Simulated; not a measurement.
# GeH3S: results and run times by method

GeH3S (SMILES [SH][GeH2+]) has 5 atoms, and is taken here with a charge of +1 and with spin multiplicity 1. A run at the CCSD(T)/def2-TZVPP level (132 basis functions) needed 4.8 s, on 2 threads of an Arm Neoverse V1. Every run below took under ten seconds.

Neighbour distances: Ge–S 2.11 Å, Ge–H 1.52 Å, S–H 1.35 Å. The geometry need not be a minimum. Single points, computed with an electronic-structure code. Settings: def2-TZVPP (132 functions). Each run used 2 threads of an Arm Neoverse V1.
- PBE-D4: 1.1 s; energy −2476.23481 hartree
- r²SCAN-D4: 2.6 s; energy −2476.68238 hartree
- B3LYP-D4: 1.6 s; energy −2476.79212 hartree
- PBE0-D4: 1.5 s; energy −2476.32017 hartree, HOMO–LUMO gap 5.68 eV
- ωB97M-V: 4.7 s; energy −2476.57350 hartree
- CCSD(T) (14 frozen orbitals): 4.8 s; energy −2474.84789 hartree, correlation energy −0.45386 hartree

At the same numerical settings on the same kind of machine, r²SCAN-D4 took about 2.3 times as long as PBE-D4, ωB97M-V about 4.2 times and CCSD(T) about 4.4 times.

The CCSD(T) run was launched with `dft run in.yaml --threads 2 --pin off --events-out ev --progress --plain --max-ram 4352MiB`.

Times are wall-clock times, each measured once on a host shared with other jobs, which makes it rough. The program was a development build of December 2026, and later builds may differ in speed. Unless noted, its times include a search for a lower state from other starts. The results hold for the settings shown, and need not be converged.
